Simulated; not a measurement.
# IF7 at 4 levels of theory: results, times and hardware

The system is a crystal of composition IF7. A run at the HSE06 level (16 atoms, 2×4×4 k mesh) finished in 2.4 min, on one NVIDIA H100 GPU and 1 thread of an AMD EPYC 7R13 (Zen 3). Every run below took under ten minutes.

Cell: 16 atoms, space group Aea2, edges of 8.795, 5.162 and 5.162 Å, angles of 109.9°, 90° and 90°, 13.77 Å³ per atom. Single points with forces, stress and bands on a path, run with an electronic-structure code. Settings: no spin polarisation. Hardware for each run: one NVIDIA H100 GPU and 1 thread of an AMD EPYC 7R13 (Zen 3).

| Method | Basis | k mesh | Gap (eV) | Pressure (GPa) | Largest force (eV/Å) | Wall time | Notes |
| --- | --- | --- | --- | --- | --- | --- | --- |
| PBE | PAW, 420 eV | 4×6×6 | 2.02 | 6.9 | 0.759 | 78 s | also fields on a grid |
| r²SCAN | PAW, 500 eV | 4×6×6 | 2.69 | 0.8 | 0.025 | 10 s |  |
| HSE06 | PAW, 420 eV | 2×4×4 | 4.24 | −0.5 | 0.462 | 2.4 min |  |
| PBE0 | PAW, 420 eV | 2×4×4 | 5.03 | −0.5 | 0.458 | 2.1 min |  |

No ratio to PBE is drawn for r²SCAN, HSE06 or PBE0, since the runs differ in settings.

Starting cell: 16 atoms, space group Aea2, edges of 9.788, 5.584 and 5.584 Å, angles of 104.6°, 90° and 90°, 18.46 Å³ per atom. Relaxations of the atoms, run with an electronic-structure code. Further output: populations, fields on a grid and field gradients. Settings: a 3×5×5 k mesh; no spin polarisation. Each run used 4 threads of an Arm Neoverse N1.

| Method | Basis | Gap (eV) | Wall time |
| --- | --- | --- | --- |
| PBE | PAW, 420 eV | 1.67 | 4.7 min |
| r²SCAN | PAW, 500 eV | 2.73 | 7.5 min |

No cost ratio is given, since the runs differ in settings.

The r²SCAN (relaxation) run was launched with `dft run input.yaml --threads 4 --pin off --max-ram 8192MiB --backend cpu --events-out ev --progress --plain --runs-dir out`.

Each time is the wall time of a single run on a host shared with other jobs, which makes it rough. Other jobs may have used the GPU too. The program was a development build of December 2026, and later builds may differ in speed. Gaps are read on the k mesh, which can miss the band edges. Results belong to these settings; their convergence is not shown here.
